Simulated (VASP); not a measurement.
# VB26N27: results and run times by method

The system is a supercell of composition VB26N27 with a charge of +1 per cell. A run at the r²SCAN level (54 atoms, 3×3×3 k mesh) took 5.9 min in VASP, on one NVIDIA H100 GPU and 4 MPI ranks on an AMD EPYC 7R13 (Zen 3).

Cell: 54 atoms, edges of 7.692 Å, angles of 60°, 5.96 Å³ per atom. Single points with forces, stress and populations, run with VASP 6.6.1. Settings: a 3×3×3 k mesh; spin-polarised.

| Method | Basis | Gap (eV) | Largest force (eV/Å) | Net moment (μB) | Wall time | Hardware | Notes |
| --- | --- | --- | --- | --- | --- | --- | --- |
| PBE | PAW (B, N, V_sv), 520 eV | none | 0.056 | 1.00 | 21 min | 1 MPI rank, AMD EPYC (Zen 5) |  |
| r²SCAN | PAW (B, N, V_sv), 580 eV | none | 0.114 | 1.00 | 5.9 min | 1 × NVIDIA H100 + 4 MPI ranks, AMD EPYC 7R13 (Zen 3) | also field gradients |

No ratio is drawn from the two times, since the runs differ in hardware and settings. The time of r²SCAN includes a first step with PBE, which took 2.8 min. A busy host probably lengthened the run of r²SCAN.

Each step of the r²SCAN run was launched with `mpirun -np 4 vasp_std > vasp.out`.

Times are wall-clock times, each measured once on a host shared with other jobs, which makes it rough. Other jobs may have used the GPU too. Results belong to these settings; their convergence is not shown here.
